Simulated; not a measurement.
# The cost of calculations on CP

The system is a crystal of composition CP. A run at the r²SCAN level (8 atoms, 12×12×2 k mesh) finished in 7.3 s, on 1 thread of an Intel Xeon 6975P-C (Granite Rapids). Every run below took under ten seconds.

Cell: 8 atoms, space group P6_3/mmc, edges of 2.896, 2.896 and 16.083 Å, angles of 90°, 90° and 120°, 14.60 Å³ per atom. Single points with forces and stress, computed with an electronic-structure code. Settings: no spin polarisation. Each run used 1 thread of an Intel Xeon 6975P-C (Granite Rapids).

| Method | Basis | k mesh | Gap (eV) | Pressure (GPa) | Largest force (eV/Å) | Wall time |
| --- | --- | --- | --- | --- | --- | --- |
| PBE | PAW, 420 eV | 6×6×1 | 1.75 | 0.1 | 0.031 | 0.97 s |
| r²SCAN | PAW, 500 eV | 12×12×2 | 2.04 | −1.7 | 0.300 | 7.3 s |

No cost ratio is given, since the runs differ in settings.

The r²SCAN run was launched with `dft run input.yaml --threads 1 --pin off --max-ram 2560MiB --backend cpu --events-out ev --progress --plain --runs-dir out`.

Each time is the wall time of a single run on a host shared with other jobs, which makes it rough. The program was a development build of December 2026, and later builds may differ in speed. Gaps are read on the k mesh, which can miss the band edges. The results hold for the settings shown, and need not be converged.
